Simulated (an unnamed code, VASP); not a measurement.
# K2SnBr4 at 2 levels of theory: results, times and hardware

The system is a crystal of composition K2SnBr4. A relaxation of cell and atoms at the r²SCAN+rVV10 level (7 atoms, 4×4×6 k mesh) needed 78 s in the unnamed code, on 4 threads of an Arm Neoverse V1.

Starting cell: 7 atoms, space group Cmmm, edges of 8.063, 8.063 and 4.434 Å, angles of 90°, 90° and 108°, 39.17 Å³ per atom. Relaxation of cell and atoms, run with the unnamed code. Settings: plane waves to 500 eV with PAW; a 4×4×6 k mesh; no spin polarisation. r²SCAN+rVV10 took 78 s on 4 threads of an Arm Neoverse V1. Result: relaxed volume 38.60 Å³/atom, gap 2.91 eV.

The cell is the same as at the start above. Single point with forces and stress, run with VASP 6.6.1. Settings: plane waves to 500 eV with PAW (Br, K_sv, Sn_d); a 4×4×6 k mesh; no spin polarisation. PBEsol result: gap 2.51 eV, pressure 0.0 GPa, largest force 0.005 eV/Å.

The r²SCAN+rVV10 run was launched with `dft run input.yaml --threads 4 --pin off --max-ram 4608MiB --backend cpu --events-out ev --progress --plain --runs-dir out`.

Times are wall-clock times, each measured once on a shared host, where other jobs can slow it. The unnamed code was a development build of December 2026, and later builds may differ in speed. Gaps are read on the k mesh, which can miss the band edges. Results belong to these settings; their convergence is not shown here.
